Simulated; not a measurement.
What PBE and CCSD(T) cost for CH3OTe

CH3OTe has 6 atoms, and is taken here with a charge of +1 and with spin multiplicity 1. A run at the CCSD(T)/def2-TZVPP level (154 basis functions) finished in 17 s, on 2 threads of an Intel Xeon 6975P-C (Granite Rapids).

Neighbour distances: C–Te 1.80 Å, O–H 0.96 Å, C–H 1.08 Å. No bond of normal length joins CHTe and H2O, which come within 2.68 Å. Single points, run with an electronic-structure code. Settings: def2-TZVPP (154 functions); core potential. Hardware for each run: 2 threads of an Intel Xeon 6975P-C (Granite Rapids).

Method     Energy (hartree)  Correlation energy (hartree)  HOMO–LUMO gap (eV)  Wall time  Notes
PBE-D4     −382.71942        –                             –                   1.0 s
r²SCAN-D4  −382.89019        –                             –                   1.6 s
B3LYP-D4   −382.94581        –                             –                   1.4 s
PBE0-D4    −382.72636        –                             5.41                1.2 s
ωB97M-V    −382.77059        –                             –                   2.9 s
CCSD(T)    −382.06807        −0.89671                      –                   17 s       6 frozen orbitals

At the same numerical settings on the same kind of machine, r²SCAN-D4 took about 1.6 times as long as PBE-D4, ωB97M-V about 2.9 times and CCSD(T) about 17 times.

The CCSD(T) run was launched with:
    dft run in.yaml --threads 2 --pin off --events-out ev --progress --plain --max-ram 4352MiB

Each time is the wall time of a single run on a host shared with other jobs, which makes it rough. The program was a development build of December 2026, and later builds may differ in speed. Unless noted, its times include a search for a lower state from other starts. The results hold for the settings shown, and need not be converged.
